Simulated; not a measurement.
Sr8Sn8HO24: results and run times by method

The system is a supercell of composition Sr8Sn8HO24. A run at the HSE06 level (41 atoms, 1×1×1 shifted k mesh) finished in 3.2 min, on 7 threads of an Arm Neoverse V2. Every run below took under five minutes.

Cell: 41 atoms, edges of 8.117 Å, angles of 90°, 13.04 Å³ per atom. Single point with forces, populations and analysis of states, run with an electronic-structure code. Settings: plane waves to 420 eV with PAW; a 1×1×1 shifted k mesh; spin-polarised; symmetry off. HSE06 took 3.2 min on 7 threads of an Arm Neoverse V2. Result: gap 2.73 eV, largest force 0.246 eV/Å, net moment 1.00 μB.

Starting cell: 41 atoms, edges of 8.117 Å, angles of 90°, 13.04 Å³ per atom. Its atoms' positions may differ from those above. Relaxation of the atoms, run with an electronic-structure code. Further output: populations. Settings: plane waves to 420 eV with PAW; a 1×1×1 shifted k mesh; spin-polarised; symmetry off. PBEsol took 2.1 min on 7 threads of an Arm Neoverse V2. Result: gap 1.00 eV, net moment 1.00 μB.

The HSE06 run was launched with:
    dft run in.yaml --threads 7 --pin off --max-ram 13300MiB --runs-dir r --events-out ev --progress --plain

Times are wall-clock times, each measured once on a host shared with other jobs, which makes it rough. The times of the program are those of a development build of December 2026. With spin, its times can include a search for a lower state. Gaps lie between the cell's highest filled and lowest empty level on the k mesh. The 1×1×1 mesh is coarse, and a denser one would cost more. Results belong to these settings; their convergence is not shown here.
